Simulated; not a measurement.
SiPH3SeO: results and run times by method

SiPH3SeO (SMILES OP1[SiH2][Se]1) has 7 atoms, and is taken here as neutral and with spin multiplicity 1. A run at the CCSD(T)/def2-TZVPP level (205 basis functions) finished in 4.7 min, on 2 threads of an AMD EPYC.

Neighbour distances include: P–Se 2.33 Å, Si–Se 2.24 Å, Si–P 2.23 Å, P–O 1.65 Å. Single points, computed with an electronic-structure code. Hardware for each run: 2 threads of an AMD EPYC.

Method     Basis                       Energy (hartree)  Correlation energy (hartree)  HOMO–LUMO gap (eV)  Dipole (D)  Wall time  Notes
LDA        def2-TZVPP (205 functions)  −3103.15746       –                             4.07                –           6.0 s
BLYP-D4    def2-TZVPP (205 functions)  −3109.56917       –                             4.09                –           8.6 s
B97M-V     def2-TZVPP (205 functions)  −3108.91046       –                             4.60                –           37 s
r²SCAN-D4  def2-TZVPP (205 functions)  −3109.43749       –                             4.52                1.06        22 s       also forces
BHLYP-D4   def2-TZVPP (205 functions)  −3109.48502       –                             7.91                –           14 s
HSE06-D4   def2-TZVPP (205 functions)  −3108.91335       –                             5.27                –           15 s
PBE0-D4    def2-TZVPP (205 functions)  −3108.92707       –                             6.04                –           17 s
PBE-QIDH   def2-TZVPP (205 functions)  −3108.41775       –                             –                   –           22 s       20 frozen orbitals
MP2        def2-QZVPP (376 functions)  −3107.41288       −1.12156                      –                   –           85 s       20 frozen orbitals
RPA@PBE    def2-TZVPP (205 functions)  −3107.39633       −1.24029                      –                   –           12 s       20 frozen orbitals
CCSD(T)    def2-TZVPP (205 functions)  −3107.06027       −0.83865                      –                   –           4.7 min    20 frozen orbitals

With matching settings and hardware, PBE-QIDH/def2-TZVPP took about 3.7 times as long as LDA/def2-TZVPP, RPA@PBE/def2-TZVPP about 1.9 times and CCSD(T)/def2-TZVPP about 47 times. No ratio to LDA/def2-TZVPP is drawn for r²SCAN-D4/def2-TZVPP or MP2/def2-QZVPP, since the runs differ in settings.

The CCSD(T)/def2-TZVPP run was launched with:
    dft run in.yaml --threads 2 --pin off --events-out ev --progress --plain --max-ram 4352MiB

Times are wall-clock times, each measured once on a shared host, where other jobs can slow it. The program was a development build of December 2026, and later builds may differ in speed. Unless noted, its times include a search for a lower state from other starts. Results belong to these settings; their convergence is not shown here.
